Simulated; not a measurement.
# CH2NS: results and run times by method

CH2NS has 5 atoms, and is taken here as neutral and with spin multiplicity 2. A run at the CCSD(T)/def2-TZVPP level (132 basis functions) needed 29 s, on 2 threads of an Intel Xeon Platinum 8488C (Sapphire Rapids).

Neighbour distances: C–S 1.73 Å, C–N 1.23 Å, S–H 1.34 Å, N–H 1.02 Å. Single points, computed with an electronic-structure code. Settings: def2-TZVPP (132 functions); unrestricted. Hardware for each run: 2 threads of an Intel Xeon Platinum 8488C (Sapphire Rapids).

| Method | Energy (hartree) | Correlation energy (hartree) | Wall time | Notes |
| --- | --- | --- | --- | --- |
| PBE-D4 | −491.95163 | – | 1.9 s |  |
| r²SCAN-D4 | −492.15070 | – | 2.7 s |  |
| B3LYP-D4 | −492.25296 | – | 2.4 s |  |
| PBE0-D4 | −491.98042 | – | 2.7 s |  |
| ωB97M-V | −492.16848 | – | 7.0 s |  |
| CCSD(T) | −491.55937 | −0.56484 | 29 s | 7 frozen orbitals |

No ratio to PBE-D4 is drawn for the higher levels, because of different settings or searches for a lower state.

The CCSD(T) run was launched with `dft run in.yaml --threads 2 --pin off --events-out ev --progress --plain --max-ram 4352MiB`.

Times are wall-clock times, each measured once on a host shared with other jobs, which makes it rough. The program was a development build of December 2026, and later builds may differ in speed. Unless noted, its times include a search for a lower state from other starts. The results hold for the settings shown, and need not be converged.
